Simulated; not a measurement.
How long does CCSDT(Q) take for GaPH2?

GaPH2 has 4 atoms, and is taken here as neutral and with spin multiplicity 1. A run at the CCSDT(Q)/cc-pVDZ level (55 basis functions) took 23 s, on 1 thread of an AMD EPYC. Every run below took under five minutes.

Neighbour distances: Ga–P 2.32 Å, Ga–H 1.57 Å. Single points, run with an electronic-structure code. Each run used 1 thread of an AMD EPYC.

Method    Basis                    Energy (hartree)  Correlation energy (hartree)  Wall time  Notes
BLYP      cc-pVDZ (55 functions)   −2267.35672       –                             33 s       unrestricted
PBE       cc-pVDZ (55 functions)   −2266.83515       –                             30 s       unrestricted
B97M-V    cc-pVDZ (55 functions)   −2266.83432       –                             2.0 min    unrestricted
r²SCAN    cc-pVDZ (55 functions)   −2267.25326       –                             78 s       unrestricted
HF        cc-pVDZ (55 functions)   −2265.07016       –                             12 s       unrestricted
B3LYP     cc-pVDZ (55 functions)   −2267.36419       –                             33 s       unrestricted
PBE0      cc-pVDZ (55 functions)   −2266.90910       –                             29 s       unrestricted
ωB97M-V   cc-pVDZ (55 functions)   −2267.15598       –                             58 s       unrestricted
B2PLYP    cc-pVDZ (55 functions)   −2266.73770       –                             23 s       19 frozen orbitals; unrestricted
MP2       def2-SVP (60 functions)  −2265.00842       −0.30280                      11 s       14 frozen orbitals; also forces
RPA@PBE   cc-pVDZ (55 functions)   −2265.33897       −0.30611                      48 s       19 frozen orbitals; unrestricted
CCSD(T)   cc-pVDZ (55 functions)   −2265.23296       −0.20143                      10 s       19 frozen orbitals
CCSDT(Q)  cc-pVDZ (55 functions)   −2265.23567       −0.20413                      23 s       19 frozen orbitals

No ratio to PBE/cc-pVDZ is drawn for the higher levels, because of different settings or searches for a lower state. ⟨S²⟩ of the unrestricted determinant reaches 1.00, against 0.00 for a pure spin state. CCSDT(Q)/cc-pVDZ lies 2.71 millihartree below CCSD(T)/cc-pVDZ. A busy host probably lengthened the run of CCSD(T)/cc-pVDZ.

The CCSDT(Q)/cc-pVDZ run was launched with:
    dft run in.yaml --threads 1 --pin off --events-out ev --progress --plain --max-ram 2393MiB

Times are wall-clock times, each measured once on a host shared with other jobs, which makes it rough. The program was a development build of December 2026, and later builds may differ in speed. Unless noted, its times include a search for a lower state from other starts. Results belong to these settings; their convergence is not shown here.
